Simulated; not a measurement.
# How long does PBE0 take for CNNa?

CNNa has 3 atoms, and is taken here as neutral and with spin multiplicity 3, which need not be its ground state. A run at the PBE0/def2-TZVPD level (109 basis functions) took 19 s, on 1 thread of an Intel Xeon at 2.5 GHz (Skylake/Cascade Lake). Every run below took under a minute.

Neighbour distances: Na–N 2.21 Å, Na–C 2.40 Å, C–N 1.17 Å. Single point, run with an electronic-structure code. Settings: def2-TZVPD (109 functions); unrestricted. PBE0 took 19 s on 1 thread of an Intel Xeon at 2.5 GHz (Skylake/Cascade Lake). Result: energy −254.79274 hartree.

Another geometry was used too. Neighbour distances: Na–N 2.04 Å, Na–C 2.17 Å, C–N 1.16 Å. Single point, run with an electronic-structure code. Settings: def2-SVP (43 functions); unrestricted; no search from other starts. r²SCAN-D4 took 3.6 s on 1 thread of an Intel Xeon at 2.5 GHz (Skylake/Cascade Lake). Result: energy −254.74401 hartree.

The PBE0/def2-TZVPD run was launched with `dft run input.yaml --threads 1 --pin off --max-ram 2610MiB --events-out events.jsonl --progress --plain --runs-dir runs`.

Each time is the wall time of a single run on a shared host, where other jobs can slow it. The program was a development build of December 2026, and later builds may differ in speed. Unless noted, its times include a search for a lower state from other starts. The results hold for the settings shown, and need not be converged.
